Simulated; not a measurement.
C2H4ClFOSi at 3 levels of theory: results, times and hardware

C2H4ClFOSi (SMILES C=CF.O[Si]Cl) has 10 atoms, and is taken here as neutral and with spin multiplicity 1. A run at the r²SCAN50-D4/def2-TZVP level (222 basis functions) took 11 s, on 1 thread of an Intel Xeon at 2.7 GHz. Every run below took under a minute.

Neighbour distances include: Si–Cl 2.10 Å, Si–O 1.60 Å, C–F 1.35 Å, C–C 1.31 Å. No bond of normal length joins SiHOCl and C2H3F, which come within 2.14 Å. Single points, run with an electronic-structure code. Settings: def2-TZVP (222 functions). Each run used 1 thread of an Intel Xeon at 2.7 GHz.

Method       Energy (hartree)  Wall time
revPBE-D4    −1003.34256       5.1 s
r²SCAN50-D4  −1003.28307       11 s
ωB97X        −1003.47455       18 s

At the same numerical settings on the same kind of machine, ωB97X took about 3.5 times as long as revPBE-D4.

The r²SCAN50-D4 run was launched with:
    dft run input.yaml --threads 1 --pin off --max-ram 2610MiB --events-out events.jsonl --progress --plain --runs-dir runs

Times are wall-clock times, each measured once on a shared host, where other jobs can slow it. The program was a development build of December 2026, and later builds may differ in speed. Unless noted, its times include a search for a lower state from other starts. Results belong to these settings; their convergence is not shown here.
